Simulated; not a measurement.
# Timings for BSiNH5F3: HF and r²SCAN

BSiNH5F3 (SMILES [NH3+][BH-](F)[SiH](F)F) has 11 atoms, and is taken here as neutral and with spin multiplicity 1. A run at the r²SCAN-D4/def2-SVP level (113 basis functions) took 2.0 s, on 2 threads of an Intel Xeon Platinum 8259CL (Cascade Lake). Every run below took under ten seconds.

Neighbour distances include: Si–F 1.63 to 1.64 Å, B–Si 1.98 Å, B–F 1.40 Å, B–N 1.67 Å. Single points, run with an electronic-structure code. Hardware for each run: 2 threads of an Intel Xeon Platinum 8259CL (Cascade Lake).
- r²SCAN-D4 (def2-SVP, 113 functions; no search from other starts): 2.0 s; energy −671.22717 hartree, HOMO–LUMO gap 6.12 eV
- HF (STO-3G, 39 functions): 0.30 s; energy −660.82312 hartree

No cost ratio is given, since the runs differ in settings.

The r²SCAN-D4/def2-SVP run was launched with `dft run input.yaml --threads 2 --pin off --max-ram 5220MiB --events-out events.jsonl --progress --plain --runs-dir runs`.

Times are wall-clock times, each measured once on a shared host, where other jobs can slow it. The program was a development build of December 2026, and later builds may differ in speed. Unless noted, its times include a search for a lower state from other starts. Results belong to these settings; their convergence is not shown here.
